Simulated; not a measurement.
# What r²SCAN and CCSD(T) cost for C5H4F2O

C5H4F2O (SMILES C=CC(=CF)C(=O)F) has 12 atoms, and is taken here as neutral and with spin multiplicity 1. A run at the CCSD(T)/def2-SVP level (132 basis functions) finished in 24 s, on 4 threads of an Arm Neoverse V2. Every run below took under a minute.

Neighbour distances: C–F 1.32 to 1.35 Å, C–O 1.19 Å, C–C 1.34 to 1.48 Å, C–H 1.09 Å. Single points, computed with an electronic-structure code. Each one ran with 4 threads of an Arm Neoverse V2.
- MP2 (def2-TZVPP, 304 functions; 8 frozen orbitals): 6.6 s; energy −467.06745 hartree, correlation energy −1.50165 hartree
- CCSD(T) (def2-SVP, 132 functions; 8 frozen orbitals): 24 s; energy −466.28062 hartree, correlation energy −1.26992 hartree

No cost ratio is given, since the runs differ in settings.

Another geometry was used too. Neighbour distances: C–F 1.33 to 1.37 Å, C–O 1.18 Å, C–C 1.33 to 1.47 Å, C–H 1.07 to 1.08 Å. Single point, run with an electronic-structure code. Settings: def2-SVP (132 functions); no search from other starts. r²SCAN-D4 took 1.6 s on 4 threads of an Arm Neoverse V2. Result: energy −467.22834 hartree.

The CCSD(T)/def2-SVP run was launched with `dft run input.yaml --threads 4 --pin off --max-ram 7830MiB --events-out events.jsonl --progress --plain --runs-dir runs`.

Each time is the wall time of a single run on a shared host, where other jobs can slow it. The program was a development build of December 2026, and later builds may differ in speed. Unless noted, its times include a search for a lower state from other starts. Results belong to these settings; their convergence is not shown here.
